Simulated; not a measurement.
# SiNH4SeBr: results and run times by method

SiNH4SeBr (SMILES N[SiH]([SeH])Br) has 8 atoms, and is taken here as neutral and with spin multiplicity 1. A run at the CCSD(T)/def2-TZVPP level (225 basis functions) took 3.3 min, on 4 threads of an Arm Neoverse V1. Every run below took under five minutes.

Neighbour distances include: Si–Br 2.24 Å, Si–Se 2.27 Å, Si–N 1.70 Å, Se–H 1.47 Å. Single points, computed with an electronic-structure code. Hardware for each run: 4 threads of an Arm Neoverse V1.

| Method | Basis | Energy (hartree) | Correlation energy (hartree) | HOMO–LUMO gap (eV) | Dipole (D) | Wall time | Notes |
| --- | --- | --- | --- | --- | --- | --- | --- |
| LDA | def2-TZVPP (225 functions) | −5313.90567 | – | 4.76 | – | 1.3 s |  |
| BLYP-D4 | def2-TZVPP (225 functions) | −5322.55956 | – | 4.76 | – | 2.2 s |  |
| B97M-V | def2-TZVPP (225 functions) | −5321.52601 | – | 5.40 | – | 11 s |  |
| r²SCAN-D4 | def2-TZVPP (225 functions) | −5322.43144 | – | 5.36 | 1.70 | 6.0 s | also forces |
| HSE06-D4 | def2-TZVPP (225 functions) | −5321.74866 | – | 6.06 | – | 4.5 s |  |
| PBE0-D4 | def2-TZVPP (225 functions) | −5321.75098 | – | 6.83 | – | 4.0 s |  |
| r²SCAN0-D4 | def2-TZVPP (225 functions) | −5322.41357 | – | 7.17 | – | 7.5 s |  |
| PBE-QIDH | def2-TZVPP (225 functions) | −5321.02832 | – | – | – | 6.5 s | 24 frozen orbitals |
| MP2 | def2-QZVPP (425 functions) | −5319.76817 | −1.53302 | – | – | 28 s | 24 frozen orbitals |
| RPA@PBE | def2-TZVPP (225 functions) | −5319.44668 | −1.38003 | – | – | 5.5 s | 24 frozen orbitals |
| CCSD(T) | def2-TZVPP (225 functions) | −5319.07309 | −0.94663 | – | – | 3.3 min | 24 frozen orbitals |

On like hardware and at like settings, PBE-QIDH/def2-TZVPP took about 5.0 times as long as LDA/def2-TZVPP, RPA@PBE/def2-TZVPP about 4.2 times and CCSD(T)/def2-TZVPP about 150 times. No ratio to LDA/def2-TZVPP is drawn for r²SCAN-D4/def2-TZVPP or MP2/def2-QZVPP, since the runs differ in settings.

The CCSD(T)/def2-TZVPP run was launched with `dft run in.yaml --threads 4 --pin off --events-out ev --progress --plain --max-ram 10444MiB`.

Times are wall-clock times, each measured once on a host shared with other jobs, which makes it rough. The times of the program are those of a development build of December 2026. Unless noted, its times include a search for a lower state from other starts. Results belong to these settings; their convergence is not shown here.
